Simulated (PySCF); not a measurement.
How long does CCSD(T) take for C3H8OZn?

C3H8OZn has 13 atoms, and is taken here as neutral and with spin multiplicity 1. A run at the CCSD(T)/def2-SVP level (127 basis functions) finished in 3.5 min in PySCF, on 2 threads of an Intel Xeon Platinum 8259CL (Cascade Lake).

Neighbour distances include: Zn–O 1.78 Å, Zn–C 1.93 Å, C–O 1.39 Å, C–C 1.53 Å. Single points, computed with PySCF 2.14.0. Settings: density fitting. Each one ran with 2 threads of an Intel Xeon Platinum 8259CL (Cascade Lake).

Method     Basis                       Energy (hartree)  Correlation energy (hartree)  HOMO–LUMO gap (eV)  Dipole (D)  Wall time  Notes
PBE-D4     def2-TZVPP (300 functions)  −1973.31824       –                             4.56                1.63        42 s
SVWN5      def2-TZVPP (300 functions)  −1969.28076       –                             4.54                1.69        31 s
r²SCAN-D4  def2-TZVPP (300 functions)  −1973.70237       –                             5.19                1.66        77 s
B3LYP-D4   def2-TZVPP (300 functions)  −1973.90182       –                             6.32                1.71        28 s
PBE0-D4    def2-TZVPP (300 functions)  −1973.35390       –                             6.84                1.70        27 s
ωB97M-V    def2-TZVPP (300 functions)  −1973.63167       –                             10.59               1.67        2.5 min
PBE-QIDH   def2-TZVPP (300 functions)  −1973.19278       –                             –                   –           28 s       9 frozen orbitals
MP2        def2-TZVPP (300 functions)  −1972.60614       −1.61614                      –                   –           7.8 s      9 frozen orbitals
CCSD(T)    def2-SVP (127 functions)    −1971.57163       −1.04793                      –                   –           3.5 min    9 frozen orbitals

On like hardware and at like settings, ωB97M-V/def2-TZVPP took about 3.5 times as long as PBE-D4/def2-TZVPP, PBE-QIDH/def2-TZVPP about 0.65 times and MP2/def2-TZVPP about 0.18 times. A ratio under one can come from fewer iterations or a quieter host. No ratio to PBE-D4/def2-TZVPP is drawn for CCSD(T)/def2-SVP, since the runs differ in settings.

The CCSD(T)/def2-SVP run was launched with:
    python input.py

Times are wall-clock times, each measured once on a shared host, where other jobs can slow it. The results hold for the settings shown, and need not be converged.
